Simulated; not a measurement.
# What HF and r²SCAN cost for BSi2H3O

BSi2H3O has 7 atoms, and is taken here as neutral and with spin multiplicity 1. A run at the r²SCAN-D4/def2-SVP level (79 basis functions) took 1.3 s, on 2 threads of an Arm Neoverse V1.

Neighbour distances: B–Si 1.78 to 1.85 Å, Si–H 1.47 Å, O–H 0.96 to 1.00 Å. No bond of normal length joins BSi2H and H2O, which come within 2.01 Å. Single points, run with an electronic-structure code. Each run used 2 threads of an Arm Neoverse V1.

| Method | Basis | Energy (hartree) | Wall time | Notes |
| --- | --- | --- | --- | --- |
| r²SCAN-D4 | def2-SVP (79 functions) | −680.30074 | 1.3 s | no search from other starts |
| HF | STO-3G (31 functions) | −670.80898 | 0.24 s |  |

No ratio is drawn from the two times, since the runs differ in settings.

The r²SCAN-D4/def2-SVP run was launched with `dft run input.yaml --threads 2 --pin off --max-ram 4350MiB --events-out events.jsonl --progress --plain --runs-dir runs`.

Each time is the wall time of a single run on a host shared with other jobs, which makes it rough. The times of the program are those of a development build of December 2026. Unless noted, its times include a search for a lower state from other starts. The results hold for the settings shown, and need not be converged.
